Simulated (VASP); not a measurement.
# The cost of calculations on MoCu2N3

The system is a crystal of composition MoCu2N3. A run at the r²SCAN level (6 atoms, 8×8×6 k mesh) took 8.0 min in VASP, with 1 MPI rank on an Intel Xeon.

Cell: 6 atoms, space group P4mm, edges of 3.779, 3.779 and 5.423 Å, angles of 90°, 12.91 Å³ per atom. Single points with forces and stress, computed with VASP 6.6.1. Settings: an 8×8×6 k mesh; no spin polarisation.
- PBE (plane waves to 600 eV with PAW (Cu, Mo_sv, N); also fields on a grid): 2.8 min with 1 MPI rank on an AMD EPYC (Zen 5); no gap, pressure 0.2 GPa, largest force 0.087 eV/Å
- r²SCAN (plane waves to 660 eV with PAW (Cu, Mo_sv, N)): 8.0 min with 1 MPI rank on an Intel Xeon; no gap, pressure −3.2 GPa, largest force 0.385 eV/Å

No cost ratio is given, since the runs differ in hardware and settings. The time of r²SCAN includes a first step with PBE, which took 2.7 min.

Each step of the r²SCAN run was launched with `mpirun -np 1 vasp_std > vasp.out`.

Each time is the wall time of a single run on a shared host, where other jobs can slow it. Results belong to these settings; their convergence is not shown here.
